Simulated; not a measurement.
The cost of calculations on Si9H12Cl2

Si9H12Cl2 has 23 atoms, and is taken here as neutral and with spin multiplicity 1. A run at the CCSD(T)/def2-TZVP level (424 basis functions) finished in 29 s, on one NVIDIA H100 GPU and 4 threads of an AMD EPYC 7R13 (Zen 3).

Neighbour distances: Si–Cl 2.08 Å, Si–Si 2.35 to 2.38 Å, Si–H 1.50 Å. Single points, computed with an electronic-structure code. Each one ran with one NVIDIA H100 GPU and 4 threads of an AMD EPYC 7R13 (Zen 3).

Method     Basis                      Energy (hartree)  Dipole (D)  Wall time  Notes
LDA        def2-TZVPP                 −3519.90390       2.47        3.2 s      also forces
PBE-D4     def2-TZVPP                 −3531.66534       2.31        4.1 s      also forces
B97M-V     def2-TZVPP                 −3532.45649       2.15        5.2 s      also forces
r²SCAN-D4  def2-TZVPP                 −3533.06339       2.45        3.8 s      also forces
B3LYP-D4   def2-TZVPP                 −3533.60701       2.51        3.8 s      also forces
PBE0-D4    def2-TZVPP                 −3531.99639       2.55        3.7 s      also forces
ωB97M-V    def2-TZVPP                 −3533.08004       2.51        8.0 s      also forces
PBE-QIDH   def2-TZVPP                 −3531.00979       –           4.3 s
MP2        def2-TZVPP                 −3528.09041       –           3.3 s
CCSD(T)    def2-TZVP (424 functions)  −3528.27622       –           29 s

No ratio to PBE-D4/def2-TZVPP is drawn for the higher levels, because of different settings or a GPU on a shared host.

Times are wall-clock times, each measured once on a host shared with other jobs, which makes it rough. Other jobs may have used the GPU too. The times of the program are those of a development build of December 2026. Unless noted, its times include a search for a lower state from other starts. Results belong to these settings; their convergence is not shown here.
